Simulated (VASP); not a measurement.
# La2Hg2 at 2 levels of theory: results, times and hardware

The system is a slab of composition La2Hg2. A run at the r²SCAN level (4 atoms, 5×5×1 k mesh) took 6.4 min in VASP, with 1 MPI rank on an Intel Xeon (Emerald Rapids). Every run below took under ten minutes.

Cell: 4 atoms, edges of 3.864, 3.864 and 17.796 Å, angles of 90°. Single point with forces and stress, run with VASP 6.6.1. Settings: plane waves to 440 eV with PAW (Hg, La); a 5×5×1 k mesh; no spin polarisation. r²SCAN took 6.4 min with 1 MPI rank on an Intel Xeon (Emerald Rapids). Result: no gap, largest force 0.082 eV/Å.

The time of r²SCAN includes a first step with PBE, which took 66 s.

Another structure of this composition: 4 atoms, edges of 3.837, 3.837 and 22.755 Å, angles of 90°. Single point with forces and stress, run with VASP 6.6.1. Settings: plane waves to 400 eV with PAW (Hg, La); an 8×8×1 k mesh; no spin polarisation. PBEsol took 3.1 min with 1 MPI rank on an AMD EPYC (Zen 5). Result: no gap, largest force 0.140 eV/Å.

Each step of the r²SCAN run was launched with `mpirun -np 1 vasp_std > vasp.out`.

Each time is the wall time of a single run on a host shared with other jobs, which makes it rough. Results belong to these settings; their convergence is not shown here.
